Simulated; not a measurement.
# The cost of calculations on BSiHCl2F

BSiHCl2F has 6 atoms, and is taken here with a charge of +1 and with spin multiplicity 1. A run at the r²SCAN-D4/def2-SVP level (87 basis functions) took 6.0 s, on 1 thread of an AMD EPYC (Zen 3).

Neighbour distances: Si–Cl 2.25 Å, Si–F 1.59 Å, B–Cl 1.65 to 1.79 Å, B–H 1.17 Å. Single points, computed with an electronic-structure code. Hardware for each run: 1 thread of an AMD EPYC (Zen 3).

| Method | Basis | Energy (hartree) | HOMO–LUMO gap (eV) | Wall time | Notes |
| --- | --- | --- | --- | --- | --- |
| r²SCAN-D4 | def2-SVP (87 functions) | −1334.35207 | 3.97 | 6.0 s | no search from other starts |
| HF | STO-3G (38 functions) | −1317.62960 | – | 0.78 s |  |

No ratio is drawn from the two times, since the runs differ in settings.

The r²SCAN-D4/def2-SVP run was launched with `dft run input.yaml --threads 1 --pin off --max-ram 2610MiB --events-out events.jsonl --progress --plain --runs-dir runs`.

Each time is the wall time of a single run on a shared host, where other jobs can slow it. The times of the program are those of a development build of December 2026. Unless noted, its times include a search for a lower state from other starts. Results belong to these settings; their convergence is not shown here.
